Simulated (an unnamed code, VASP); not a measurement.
# How long does r²SCAN take for CsHS?

The system is a crystal of composition CsHS. A relaxation of cell and atoms at the r²SCAN+rVV10 level (6 atoms, 6×6×2 k mesh) needed 34 min in VASP, with 1 MPI rank on an Intel Xeon.

Starting cell: 6 atoms, space group P4/nmm, edges of 3.677, 3.683 and 10.304 Å, angles of 90°, 23.26 Å³ per atom. Relaxation of cell and atoms, run with VASP 6.6.1. Settings: plane waves to 550 eV with PAW (Cs_sv, H, S); a 6×6×2 k mesh; no spin polarisation. r²SCAN+rVV10 took 34 min with 1 MPI rank on an Intel Xeon. Result: relaxed volume 24.19 Å³/atom, no gap.

The time of r²SCAN+rVV10 includes a first relaxation with PBE, which took 4.9 min.

Starting cell: 6 atoms, space group P4/nmm, edges of 4.659, 4.659 and 7.430 Å, angles of 90°, 26.88 Å³ per atom. Relaxation of cell and atoms, computed with the unnamed code. Settings: plane waves to 420 eV with PAW; a 4×4×4 k mesh; no spin polarisation; PBEsol. Result: relaxed volume 21.25 Å³/atom, no gap.

Each step of the r²SCAN+rVV10 run was launched with `mpirun -np 1 vasp_std > vasp.out`.

Times are wall-clock times, each measured once on a shared host, where other jobs can slow it. The results hold for the settings shown, and need not be converged.
